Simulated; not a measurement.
# What r²SCAN and CCSD(T) cost for C5H4OS2

C5H4OS2 (SMILES O=Cc1csc(S)c1) has 12 atoms, and is taken here as neutral and with spin multiplicity 1. A run at the CCSD(T)/def2-SVP level (140 basis functions) finished in 19 s, on 4 threads of an Arm Neoverse V2. Every run below took under a minute.

Neighbour distances include: C–S 1.71 to 1.76 Å, C–O 1.21 Å, C–C 1.37 to 1.47 Å, S–H 1.36 Å. Single points, computed with an electronic-structure code. Hardware for each run: 4 threads of an Arm Neoverse V2.

| Method | Basis | Energy (hartree) | Correlation energy (hartree) | Wall time | Notes |
| --- | --- | --- | --- | --- | --- |
| MP2 | def2-TZVPP (326 functions) | −1063.04933 | −1.36031 | 7.8 s | 16 frozen orbitals |
| CCSD(T) | def2-SVP (140 functions) | −1062.28895 | −1.18384 | 19 s | 16 frozen orbitals |

No cost ratio is given, since the runs differ in settings.

Another geometry was used too. Neighbour distances include: C–S 1.71 to 1.75 Å, C–O 1.20 Å, C–C 1.36 to 1.46 Å, S–H 1.33 Å. Single point, run with an electronic-structure code. Settings: def2-SVP (140 functions); no search from other starts. r²SCAN-D4 took 6.9 s on 2 threads of an Intel Xeon at 2.5 GHz (Skylake/Cascade Lake). Result: energy −1063.87904 hartree, HOMO–LUMO gap 3.30 eV.

The CCSD(T)/def2-SVP run was launched with `dft run input.yaml --threads 4 --pin off --max-ram 7830MiB --events-out events.jsonl --progress --plain --runs-dir runs`.

Each time is the wall time of a single run on a host shared with other jobs, which makes it rough. The times of the program are those of a development build of December 2026. Unless noted, its times include a search for a lower state from other starts. Results belong to these settings; their convergence is not shown here.
